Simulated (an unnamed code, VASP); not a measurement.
# ZrNBr: results and run times by method

The system is a crystal of composition ZrNBr. A relaxation of cell and atoms at the r²SCAN level (6 atoms, 5×5×2 k mesh) needed 14 min in VASP, with 1 MPI rank on an AMD EPYC 9R45 (Zen 5).

Starting cell: 6 atoms, space group P-3m1, edges of 3.496, 3.496 and 13.874 Å, angles of 90°, 90° and 120°, 24.48 Å³ per atom. Relaxation of cell and atoms, computed with VASP 6.6.1. Settings: plane waves to 600 eV with PAW (Br, N, Zr_sv); a 5×5×2 k mesh; no spin polarisation. r²SCAN took 14 min with 1 MPI rank on an AMD EPYC 9R45 (Zen 5). Result: relaxed volume 24.09 Å³/atom, gap 3.43 eV.

The time of r²SCAN includes a first step with PBE, which took 36 s.

The cell is the same as at the start above. Single point with forces and stress, run with the unnamed code. Settings: plane waves to 420 eV with PAW; a 9×9×2 k mesh; no spin polarisation; PBE. Result: gap 2.83 eV, pressure −0.9 GPa, largest force 0.212 eV/Å.

Each step of the r²SCAN run was launched with `mpirun -np 1 vasp_std > vasp.out`.

Times are wall-clock times, each measured once on a host shared with other jobs, which makes it rough. Gaps are read on the k mesh, which can miss the band edges. The results hold for the settings shown, and need not be converged.
